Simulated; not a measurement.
# TiW17S35: results and run times by method

The system is a supercell of composition TiW17S35. A run at the HSE06 level (53 atoms, 1×1×1 shifted k mesh) finished in 25 s, on one NVIDIA H100 GPU and 2 threads of an AMD EPYC 7R13 (Zen 3), building on an earlier run.

Cell: 53 atoms, edges of 9.381, 9.381 and 12.165 Å, angles of 90°, 90° and 120°, 17.49 Å³ per atom. Single points with forces, computed with an electronic-structure code. Settings: a 1×1×1 shifted k mesh; no spin polarisation. Each run used one NVIDIA H100 GPU and 2 threads of an AMD EPYC 7R13 (Zen 3).

| Method | Basis | Gap (eV) | Largest force (eV/Å) | Wall time | Notes |
| --- | --- | --- | --- | --- | --- |
| LDA | PAW (an earlier set), 420 eV | 0.24 | 0.487 | 4.0 s |  |
| PBE | PAW (an earlier set), 550 eV | 0.25 | 0.014 | 3.4 s |  |
| r²SCAN | PAW (an earlier set), 500 eV | 0.30 | 0.299 | 5.5 s |  |
| HSE06 | PAW (an earlier set), 420 eV | – | 0.543 | 25 s | started from an earlier run; also populations and analysis of states |

No ratio to PBE is drawn for r²SCAN or HSE06, since the runs differ in settings. At one k point in this cell, the results of HSE06 may be off.

Times are wall-clock times, each measured once on a shared host, where other jobs can slow it. Other jobs may have used the GPU too. The program was a development build of December 2026, and later builds may differ in speed. Gaps lie between the cell's highest filled and lowest empty level on the k mesh. The 1×1×1 mesh is coarse, and a denser one would cost more. Results belong to these settings; their convergence is not shown here.
